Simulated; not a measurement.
# MnOF4 at 8 levels of theory: results, times and hardware

MnOF4 has 6 atoms, and is taken here with a charge of −1 and with spin multiplicity 3, which need not be its ground state. A run at the RPA@PBE/def2-SVPD level (149 basis functions) finished in 6.0 s, on 4 threads of an Arm Neoverse V1, building on an earlier run.

Neighbour distances: Mn–F 1.75 to 1.81 Å, Mn–O 1.58 Å. Single points, run with an electronic-structure code. Settings: unrestricted; no search from other starts; started from an earlier run. Each run used 4 threads of an Arm Neoverse V1.

| Method | Basis | Energy (hartree) | Correlation energy (hartree) | Wall time | Notes |
| --- | --- | --- | --- | --- | --- |
| LDA | def2-TZVPD (248 functions) | −1620.66554 | – | 3.2 s |  |
| PBE-D4 | def2-TZVPD (248 functions) | −1625.38034 | – | 6.0 s |  |
| B97M-V | def2-TZVPD (248 functions) | −1625.58064 | – | 20 s |  |
| r²SCAN-D4 | def2-TZVPD (248 functions) | −1625.82553 | – | 14 s |  |
| B3LYP-D4 | def2-TZVPD (248 functions) | −1626.03065 | – | 26 s |  |
| PBE0-D4 | def2-TZVPD (248 functions) | −1625.30045 | – | 25 s |  |
| r²SCAN0-D4 | def2-TZVPD (248 functions) | −1625.65243 | – | 42 s |  |
| RPA@PBE | def2-SVPD (149 functions) | −1623.86914 | −2.23771 | 6.0 s | 10 frozen orbitals |

No ratio to PBE-D4/def2-TZVPD is drawn for the higher levels, because of different settings or a start from an earlier run. ⟨S²⟩ of the unrestricted determinant reaches 2.51, against 2.00 for a pure spin state.

The RPA@PBE/def2-SVPD run was launched with `dft run in.yaml --threads 4 --pin off --events-out ev --progress --plain --max-ram 3916MiB`.

Each time is the wall time of a single run on a shared host, where other jobs can slow it. The program was a development build of December 2026, and later builds may differ in speed. Results belong to these settings; their convergence is not shown here.
